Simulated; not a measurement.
# CHClFSi2: results and run times by method

CHClFSi2 (SMILES F[Si]=C=[SiH]Cl) has 6 atoms, and is taken here as neutral and with spin multiplicity 2. A run at the r²SCAN-D4/def2-SVP level (87 basis functions) needed 3.6 s, on 2 threads of an Arm Neoverse V2. Every run below took under ten seconds.

Neighbour distances: Si–Cl 2.05 Å, Si–F 1.64 Å, Si–C 1.75 to 1.78 Å, Si–H 1.45 Å. Single points, run with an electronic-structure code. Settings: unrestricted. Hardware for each run: 2 threads of an Arm Neoverse V2.

| Method | Basis | Energy (hartree) | Wall time | Notes |
| --- | --- | --- | --- | --- |
| r²SCAN-D4 | def2-SVP (87 functions) | −1177.11896 | 3.6 s | no search from other starts |
| HF | STO-3G (38 functions) | −1161.70956 | 1.5 s |  |

No cost ratio is given, since the runs differ in settings. ⟨S²⟩ of the unrestricted determinant reaches 1.40, against 0.75 for a pure spin state.

The r²SCAN-D4/def2-SVP run was launched with `dft run input.yaml --threads 2 --pin off --max-ram 4350MiB --events-out events.jsonl --progress --plain --runs-dir runs`.

Times are wall-clock times, each measured once on a shared host, where other jobs can slow it. The program was a development build of December 2026, and later builds may differ in speed. Unless noted, its times include a search for a lower state from other starts. Results belong to these settings; their convergence is not shown here.
